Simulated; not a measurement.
# The cost of calculations on InAl15N16

The system is a supercell of composition InAl15N16 with a charge of +1 per cell. A run at the HSE06 level (32 atoms, 1×1×1 shifted k mesh) needed 42 s, on 8 threads of an Arm Neoverse V2, building on an earlier run.

Cell: 32 atoms, edges of 6.260, 6.260 and 10.035 Å, angles of 90°, 90° and 120°, 10.64 Å³ per atom. Single points with forces, run with an electronic-structure code. Settings: a 1×1×1 shifted k mesh; spin-polarised; total moment held. Each run used 8 threads of an Arm Neoverse V2.

| Method | Basis | Gap (eV) | Largest force (eV/Å) | Net moment (μB) | Wall time | Notes |
| --- | --- | --- | --- | --- | --- | --- |
| LDA | PAW (an earlier set), 420 eV | 0.18 | 0.182 | 1.00 | 4.3 s |  |
| PBE | PAW (an earlier set), 550 eV | 0.21 | 0.011 | 1.00 | 5.5 s |  |
| r²SCAN | PAW (an earlier set), 500 eV | 0.28 | 0.258 | 1.00 | 7.8 s |  |
| HSE06 | PAW (an earlier set), 420 eV | 0.93 | 0.731 | 1.00 | 42 s | started from an earlier run; also populations, field gradients and analysis of states |

No ratio to PBE is drawn for r²SCAN or HSE06, since the runs differ in settings. The gap is 0.75 eV wider with HSE06 than with LDA. At one k point in this cell, the results of HSE06 may be off.

The HSE06 run was launched with `dft run input.yaml --threads 8 --pin off --max-ram 19783MiB --backend cpu --events-out ev --progress --plain --runs-dir out`.

Times are wall-clock times, each measured once on a shared host, where other jobs can slow it. The program was a development build of December 2026, and later builds may differ in speed. With spin, its times can include a search for a lower state. Gaps lie between the cell's highest filled and lowest empty level on the k mesh. The 1×1×1 mesh is coarse, and a denser one would cost more. Results belong to these settings; their convergence is not shown here.
